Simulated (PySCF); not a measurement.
# Timings for CH6Cl2Ga2: PBE, B3LYP and more

CH6Cl2Ga2 (SMILES [CH3][GaH-]1[Cl+][GaH2-][Cl+]1) has 11 atoms, and is taken here as neutral and with spin multiplicity 1. An NMR calculation at the B3LYP/pcSseg-1 level (177 basis functions) needed 26 s in PySCF, on 1 thread of an Arm Neoverse V2.

Neighbour distances: Ga–Cl 2.36 to 2.40 Å, Ga–C 1.95 Å, Ga–H 1.56 Å, C–H 1.10 Å. NMR calculations, run with PySCF 2.14.0 (with in-house routines). Settings: pcSseg-1 (177 functions); density fitting. Each run used 1 thread of an Arm Neoverse V2.

| Method | Mean C shielding (ppm) | Mean H shielding (ppm) | HOMO–LUMO gap (eV) | Wall time |
| --- | --- | --- | --- | --- |
| LDA | 174.8 | 27.47 | 5.25 | 24 s |
| PBE | 175.7 | 28.09 | 5.48 | 27 s |
| B3LYP | 176.2 | 28.43 | 7.08 | 26 s |
| LC-ωPBE | 188.8 | 28.57 | 12.34 | 40 s |
| PBE0 | 182.6 | 28.37 | 7.54 | 26 s |

On like hardware and at like settings, PBE0 took about 1.1 times as long as LDA.

Times are wall-clock times, each measured once on a host shared with other jobs, which makes it rough. Results belong to these settings; their convergence is not shown here.
